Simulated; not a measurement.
# C3H8LiSi: results and run times by method

C3H8LiSi (SMILES [Li][CH2][CH+]C[SiH3]) has 13 atoms, and is taken here with a charge of +1 and with spin multiplicity 1. A run at the r²SCAN-D4/def2-SVP level (109 basis functions) needed 4.2 s, on 2 threads of an Arm Neoverse N1.

Neighbour distances include: Si–C 1.92 Å, C–C 1.34 to 1.47 Å, Li–C 2.22 Å, Si–H 1.45 to 1.56 Å. Single points, computed with an electronic-structure code. Hardware for each run: 2 threads of an Arm Neoverse N1.

| Method | Basis | Energy (hartree) | Wall time | Notes |
| --- | --- | --- | --- | --- |
| r²SCAN-D4 | def2-SVP (109 functions) | −415.62939 | 4.2 s | no search from other starts |
| HF | STO-3G (37 functions) | −409.66363 | 0.28 s |  |

No ratio is drawn from the two times, since the runs differ in settings.

The r²SCAN-D4/def2-SVP run was launched with `dft run input.yaml --threads 2 --pin off --max-ram 4350MiB --events-out events.jsonl --progress --plain --runs-dir runs`.

Times are wall-clock times, each measured once on a shared host, where other jobs can slow it. The times of the program are those of a development build of December 2026. Unless noted, its times include a search for a lower state from other starts. The results hold for the settings shown, and need not be converged.
